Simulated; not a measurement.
Timings for KBr: PBEsol and r²SCAN

The system is a crystal of composition KBr. A relaxation of cell and atoms at the r²SCAN+rVV10 level (8 atoms, 4×4×4 k mesh) took 29 s, on 2 threads of an AMD EPYC 7R13 (Zen 3).

Starting cell: 8 atoms, space group Fm-3m, edges of 6.550 Å, angles of 90°, 35.13 Å³ per atom. Relaxation of cell and atoms, computed with an electronic-structure code. Settings: plane waves to 500 eV with PAW; a 4×4×4 k mesh; no spin polarisation. r²SCAN+rVV10 took 29 s on 2 threads of an AMD EPYC 7R13 (Zen 3). Result: relaxed volume 35.03 Å³/atom, gap 5.05 eV.

Starting cell: 16 atoms, space group P1, edges of 6.547, 13.134 and 6.613 Å, angles of 89.9°, 88.5° and 90.6°, 35.53 Å³ per atom. Relaxation of cell and atoms, computed with an electronic-structure code. Settings: plane waves to 420 eV with PAW; a 4×2×4 k mesh; no spin polarisation. PBEsol took 36 s on one NVIDIA H100 GPU and 2 threads of an AMD EPYC 7R13 (Zen 3). Result: relaxed volume 35.13 Å³/atom, gap 4.34 eV.

The r²SCAN+rVV10 run was launched with:
    dft run input.yaml --threads 2 --pin off --max-ram 20275MiB --backend cpu --events-out ev --progress --plain --runs-dir out

Each time is the wall time of a single run on a shared host, where other jobs can slow it. Other jobs may have used the GPU too. The program was a development build of December 2026, and later builds may differ in speed. Gaps are read on the k mesh, which can miss the band edges. Results belong to these settings; their convergence is not shown here.
